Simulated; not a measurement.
Zn2Se: results and run times by method

Zn2Se has 3 atoms, and is taken here with a charge of +1 and with spin multiplicity 2. A run at the CCSD(T)/def2-TZVP level (144 basis functions) took 34 s, on 4 threads of an Arm Neoverse V1, building on an earlier run. Every run below took under a minute.

Neighbour distances: Zn–Se 2.32 Å, Zn–Zn 2.68 Å. Single points, computed with an electronic-structure code. Settings: def2-TZVP (144 functions); unrestricted; no search from other starts; started from an earlier run. Hardware for each run: 4 threads of an Arm Neoverse V1.

Method     Energy (hartree)  Correlation energy (hartree)  Wall time  Notes
PBE-D4     −5959.20123       –                             3.1 s      also forces
B97M-V     −5958.93325       –                             12 s
r²SCAN-D4  −5960.04400       –                             6.5 s
HF         −5955.22618       –                             3.9 s
PBE0-D4    −5959.30980       –                             4.4 s
CCSD(T)    −5956.24398       −1.01780                      34 s       27 frozen orbitals

No ratio to PBE-D4 is drawn for the higher levels, since the runs differ in settings.

The CCSD(T) run was launched with:
    dft run in.yaml --threads 4 --pin off --events-out ev --progress --plain --max-ram 3916MiB

Each time is the wall time of a single run on a shared host, where other jobs can slow it. The times of the program are those of a development build of December 2026. The results hold for the settings shown, and need not be converged.
